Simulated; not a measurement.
# What BLYP and PBE0 cost for C2H5AlS

C2H5AlS (SMILES [AlH2][CH]1CS1) has 9 atoms, and is taken here as neutral and with spin multiplicity 1. A geometry optimisation at the PBE0-D4/def2-SVP level (89 basis functions) finished in 36 s, on 2 threads of an Intel Xeon Platinum 8259CL (Cascade Lake).

Neighbour distances at the start include: C–S 1.75 to 1.79 Å, Al–C 1.95 Å, C–C 1.45 Å, Al–H 1.59 to 1.65 Å. Geometry optimisations, computed with an electronic-structure code.
- BLYP-D4 (6-31G*, 78 functions; no search from other starts): 27 s on 1 thread of an Arm Neoverse V1; energy −719.74130 hartree, dipole 2.35 D
- B3LYP-D4 (6-31G*, 78 functions): 22 s on 1 thread of an AMD EPYC 9R45 (Zen 5); energy −719.82869 hartree, dipole 2.32 D
- PBE0-D4 (def2-SVP, 89 functions; unrestricted): 36 s on 2 threads of an Intel Xeon Platinum 8259CL (Cascade Lake); energy −719.20796 hartree, dipole 2.26 D

No ratio to BLYP-D4/6-31G* is drawn for B3LYP-D4/6-31G* or PBE0-D4/def2-SVP, since the runs differ in hardware and settings.

The PBE0-D4/def2-SVP run was launched with `dft run input.yaml --threads 2 --pin off --max-ram 3072MiB --backend cpu --events-out ev --progress --plain --runs-dir out`.

Times are wall-clock times, each measured once on a host shared with other jobs, which makes it rough. The program was a development build of December 2026, and later builds may differ in speed. Unless noted, its times include a search for a lower state from other starts. Results belong to these settings; their convergence is not shown here.
